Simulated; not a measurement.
# Timings for C5H9BO2: HF and r²SCAN

C5H9BO2 (SMILES BC1COC(C=O)C1) has 17 atoms, and is taken here as neutral and with spin multiplicity 1. A run at the r²SCAN-D4/def2-SVP level (157 basis functions) took 2.5 s, on 2 threads of an Intel Xeon 6975P-C (Granite Rapids). Every run below took under ten seconds.

Neighbour distances include: C–O 1.20 to 1.42 Å, C–C 1.51 to 1.55 Å, B–C 1.57 Å, C–H 1.09 to 1.11 Å. Single points, run with an electronic-structure code. Each run used 2 threads of an Intel Xeon 6975P-C (Granite Rapids).
- r²SCAN-D4 (def2-SVP, 157 functions; no search from other starts): 2.5 s; energy −370.69817 hartree, HOMO–LUMO gap 3.36 eV
- HF (STO-3G, 49 functions): 0.30 s; energy −364.30517 hartree

No cost ratio is given, since the runs differ in settings.

The r²SCAN-D4/def2-SVP run was launched with `dft run input.yaml --threads 2 --pin off --max-ram 5220MiB --events-out events.jsonl --progress --plain --runs-dir runs`.

Times are wall-clock times, each measured once on a shared host, where other jobs can slow it. The times of the program are those of a development build of December 2026. Unless noted, its times include a search for a lower state from other starts. The results hold for the settings shown, and need not be converged.
